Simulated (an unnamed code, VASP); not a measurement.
# AuAg3Se2: results and run times by method

The system is a periodic cell of composition AuAg3Se2. A relaxation of cell and atoms at the r²SCAN level (24 atoms, 6×6×6 k mesh) took 9.6 min in the unnamed code, on 8 threads of an Arm Neoverse V2.

Starting cell: 24 atoms, space group I4_132, edges of 8.630 Å, angles of 109.5°, 20.62 Å³ per atom. Relaxations of cell and atoms, computed with the unnamed code. Settings: no spin polarisation.

| Method | Basis | k mesh | Relaxed volume (Å³/atom) | Gap (eV) | Wall time | Hardware |
| --- | --- | --- | --- | --- | --- | --- |
| PBE | PAW, 420 eV | 4×4×4 | 21.54 | 0.02 | 3.3 min | 4 threads, Arm Neoverse V2 |
| r²SCAN | PAW, 500 eV | 6×6×6 | 21.04 | 0.43 | 9.6 min | 8 threads, Arm Neoverse V2 |

No ratio is drawn from the two times, since the runs differ in hardware and settings.

Another cell: 24 atoms, space group I4_132, edges of 8.687 Å, angles of 109.5°, 21.03 Å³ per atom. Single point with forces, stress and field gradients, run with VASP 6.6.1. Settings: plane waves to 440 eV with PAW (Ag, Au, Se); a 4×4×4 k mesh; no spin polarisation. r²SCAN result: gap 0.40 eV, pressure 0.0 GPa.

The r²SCAN (unnamed code) run was launched with `dft run input.yaml --threads 8 --pin off --max-ram 22528MiB --backend cpu --events-out ev --progress --plain --runs-dir out`.

Times are wall-clock times, each measured once on a host shared with other jobs, which makes it rough. The unnamed code was a development build of December 2026, and later builds may differ in speed. Gaps are read on the k mesh, which can miss the band edges. The results hold for the settings shown, and need not be converged.
